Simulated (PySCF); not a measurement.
# The cost of calculations on Si2Se2Cl4

Si2Se2Cl4 has 8 atoms, and is taken here as neutral and with spin multiplicity 1. An NMR calculation at the PBE0/pcSseg-1 level (226 basis functions) finished in 2.5 min in PySCF, on 1 thread of an Intel Xeon at 2.5 GHz. Every run below took under five minutes.

Neighbour distances: Si–Se 2.27 Å, Si–Cl 2.05 Å. NMR calculations, computed with PySCF 2.14.0 (with in-house routines). Settings: pcSseg-1 (226 functions); density fitting. Each run used 1 thread of an Intel Xeon at 2.5 GHz.

| Method | HOMO–LUMO gap (eV) | Wall time | Notes |
| --- | --- | --- | --- |
| PBE0 | 5.75 | 2.5 min | also field gradients and fields on a grid |
| ωB97X-D | 9.25 | 2.8 min |  |

No ratio is drawn from the two times, since the runs differ in settings.

Each time is the wall time of a single run on a shared host, where other jobs can slow it. Results belong to these settings; their convergence is not shown here.
